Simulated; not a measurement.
# Ni2AuSn4 at 2 levels of theory: results, times and hardware

The system is a crystal of composition Ni2AuSn4. A run at the r²SCAN level (7 atoms, 9×9×10 k mesh) needed 4.5 min, on 2 threads of an Arm Neoverse N1. Every run below took under five minutes.

Cell: 7 atoms, space group R-3m, edges of 4.239, 4.239 and 9.206 Å, angles of 76.7°, 76.7° and 60°, 19.73 Å³ per atom. Single points with forces, stress, Bader charges and fields on a grid, computed with an electronic-structure code. Settings: plane waves to 500 eV with PAW; a 9×9×10 k mesh; no spin polarisation. Hardware for each run: 2 threads of an Arm Neoverse N1.
- PBE: 3.7 min; no gap, pressure 3.5 GPa, largest force 0.021 eV/Å
- r²SCAN: 4.5 min; no gap, pressure −0.1 GPa, largest force 0.079 eV/Å

No ratio is drawn from the two times, since the runs differ in settings.

The r²SCAN run was launched with `dft run input.yaml --threads 2 --pin off --max-ram 4096MiB --backend cpu --events-out ev --progress --plain --runs-dir out`.

Times are wall-clock times, each measured once on a host shared with other jobs, which makes it rough. The times of the program are those of a development build of December 2026. Results belong to these settings; their convergence is not shown here.
